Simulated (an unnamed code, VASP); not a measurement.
# Timings for In14Al2Sb2As14: HSE06 and more

The system is an interface cell of composition In14Al2Sb2As14. A run at the HSE06 level (32 atoms, 4×3×1 k mesh) needed 42 s in the unnamed code, on one NVIDIA GB200 GPU and 8 threads of an Arm Neoverse V2.

Cell: 32 atoms, edges of 4.354, 6.157 and 34.192 Å, angles of 90°. Single points with forces, populations and analysis of states, computed with the unnamed code. Settings: a 4×3×1 k mesh; no spin polarisation. Hardware for each run: one NVIDIA GB200 GPU and 8 threads of an Arm Neoverse V2.

| Method | Basis | Gap (eV) | Largest force (eV/Å) | Wall time |
| --- | --- | --- | --- | --- |
| r²SCAN | PAW, 500 eV | 0.19 | 0.073 | 5.1 s |
| HSE06 | PAW, 420 eV | 0.44 | 0.044 | 42 s |

No ratio is drawn from the two times, since the runs differ in settings.

The cell is the same as above. Single point with forces, stress and fields on a grid, computed with VASP 6.6.1. Settings: plane waves to 400 eV with PAW (Al, As, In_d, Sb); a 6×4×1 k mesh; no spin polarisation. PBEsol result: gap 0.04 eV, largest force 0.029 eV/Å.

The HSE06 run was launched with `dft run in.yaml --threads 8 --pin off --max-ram 118750MiB --runs-dir r --events-out ev --progress --plain --backend cuda --devices 0, --max-vram 170GiB`.

Times are wall-clock times, each measured once on a host shared with other jobs, which makes it rough. Other jobs may have used the GPU too. The times of the unnamed code are those of a development build of December 2026. Gaps lie between the cell's highest filled and lowest empty level on the k mesh. Results belong to these settings; their convergence is not shown here.
